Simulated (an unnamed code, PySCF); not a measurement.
# C3H9FGe at 3 levels of theory: results, times and hardware

C3H9FGe (SMILES CC[CH2][GeH2][F]) has 14 atoms, and is taken here as neutral and with spin multiplicity 1.

Neighbour distances include: Ge–F 1.76 Å, Ge–C 1.99 Å, C–C 1.52 to 1.53 Å, Ge–H 1.51 Å. Single points, computed with the unnamed code. Each run used 2 threads of an Arm Neoverse V2.
- r²SCAN-D4 (def2-SVP, 133 functions; no search from other starts): 2.7 s; energy −2296.06167 hartree
- HF (STO-3G, 47 functions): 0.28 s; energy −2267.28367 hartree

No ratio is drawn from the two times, since the runs differ in settings.

Another geometry was used too. Neighbour distances include: Ge–F 1.76 Å, Ge–C 1.98 Å, C–C 1.52 to 1.53 Å, Ge–H 1.51 Å. NMR calculation with field gradients, run with PySCF 2.14.0 (with in-house routines). Settings: pcSseg-1 (154 functions); density fitting; PBE0. Result: mean C shielding 166.0 ppm, mean H shielding 29.33 ppm, HOMO–LUMO gap 8.81 eV.

The r²SCAN-D4/def2-SVP run was launched with `dft run input.yaml --threads 2 --pin off --max-ram 4350MiB --events-out events.jsonl --progress --plain --runs-dir runs`.

Each time is the wall time of a single run on a shared host, where other jobs can slow it. The unnamed code was a development build of December 2026, and later builds may differ in speed. Unless noted, its times include a search for a lower state from other starts. Results belong to these settings; their convergence is not shown here.
